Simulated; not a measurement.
Ga46BiN48: results and run times by method

The system is a supercell of composition Ga46BiN48. A run at the HSE06 level (95 atoms, 1×1×1 shifted k mesh) finished in 3.1 min, on one NVIDIA H100 GPU and 4 threads of an AMD EPYC 7R13 (Zen 3). Every run below took under five minutes.

Cell: 95 atoms, edges of 9.548, 11.025 and 10.371 Å, angles of 90°, 11.49 Å³ per atom. Single point with forces, populations and analysis of states, run with an electronic-structure code. Settings: plane waves to 420 eV with PAW; a 1×1×1 shifted k mesh; spin-polarised; symmetry off. HSE06 took 3.1 min on one NVIDIA H100 GPU and 4 threads of an AMD EPYC 7R13 (Zen 3). Result: gap 0.77 eV, largest force 0.568 eV/Å, net moment 1.00 μB.

At one k point in this cell, the results of HSE06 may be off. The forces show that the atoms are well away from equilibrium.

Starting cell: 95 atoms, edges of 9.548, 11.025 and 10.371 Å, angles of 90°, 11.49 Å³ per atom. Its atoms' positions may differ from those above. Relaxation of the atoms, computed with an electronic-structure code. Further output: populations and fields on a grid. Settings: plane waves to 420 eV with PAW; a 1×1×1 shifted k mesh; spin-polarised; symmetry off. PBEsol took 38 s on one NVIDIA H100 GPU and 4 threads of an AMD EPYC 7R13 (Zen 3). Result: gap 0.24 eV, net moment 1.00 μB.

The HSE06 run was launched with:
    dft run in.yaml --threads 4 --pin off --max-ram 61750MiB --runs-dir r --events-out ev --progress --plain --backend cuda --devices 0, --max-vram 37GiB

Times are wall-clock times, each measured once on a host shared with other jobs, which makes it rough. Other jobs may have used the GPU too. The program was a development build of December 2026, and later builds may differ in speed. With spin, its times can include a search for a lower state. Gaps lie between the cell's highest filled and lowest empty level on the k mesh. The results hold for the settings shown, and need not be converged.
